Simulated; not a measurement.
# How long does CCSD(T) take for C2H4AlNSe?

C2H4AlNSe has 9 atoms, and is taken here as neutral and with spin multiplicity 1. A run at the CCSD(T)/def2-TZVPP level (239 basis functions) finished in 1.7 min, on 4 threads of an AMD EPYC 9R45 (Zen 5).

Neighbour distances include: C–Se 1.93 Å, Al–N 1.84 Å, Al–C 1.96 to 2.17 Å, C–N 1.28 Å. Single points, run with an electronic-structure code. Hardware for each run: 4 threads of an AMD EPYC 9R45 (Zen 5).

| Method | Basis | Energy (hartree) | Correlation energy (hartree) | HOMO–LUMO gap (eV) | Dipole (D) | Wall time | Notes |
| --- | --- | --- | --- | --- | --- | --- | --- |
| PBE-D4 | def2-TZVPP (239 functions) | −2776.73314 | – | 3.28 | 2.92 | 1.3 s | also forces |
| r²SCAN-D4 | def2-TZVPP (239 functions) | −2777.27513 | – | 3.82 | 3.11 | 2.1 s | also forces |
| PBE0-D4 | def2-TZVPP (239 functions) | −2776.83651 | – | 5.40 | – | 2.4 s |  |
| ωB97M-V | def2-TZVPP (239 functions) | −2777.18403 | – | 9.10 | 3.15 | 15 s | also forces |
| ωB97X-V | def2-TZVPP (239 functions) | −2777.08303 | – | 9.50 | – | 5.5 s |  |
| B2PLYP | def2-TZVPP (239 functions) | −2776.77918 | – | – | – | 8.0 s | 17 frozen orbitals |
| MP2 | def2-QZVPP (450 functions) | −2775.57365 | −1.21050 | – | – | 10 s | 17 frozen orbitals |
| CCSD(T) | def2-TZVPP (239 functions) | −2775.23659 | −0.93372 | – | – | 1.7 min | 17 frozen orbitals |

With matching settings and hardware, r²SCAN-D4/def2-TZVPP took about 1.6 times as long as PBE-D4/def2-TZVPP. No ratio to PBE-D4/def2-TZVPP is drawn for the other higher levels, because of different settings or possibly different loads on the hosts.

The CCSD(T)/def2-TZVPP run was launched with `dft run in.yaml --threads 4 --pin off --events-out ev --progress --plain --max-ram 10444MiB`.

Each time is the wall time of a single run on a shared host, where other jobs can slow it. The times of the program are those of a development build of December 2026. Unless noted, its times include a search for a lower state from other starts. The results hold for the settings shown, and need not be converged.
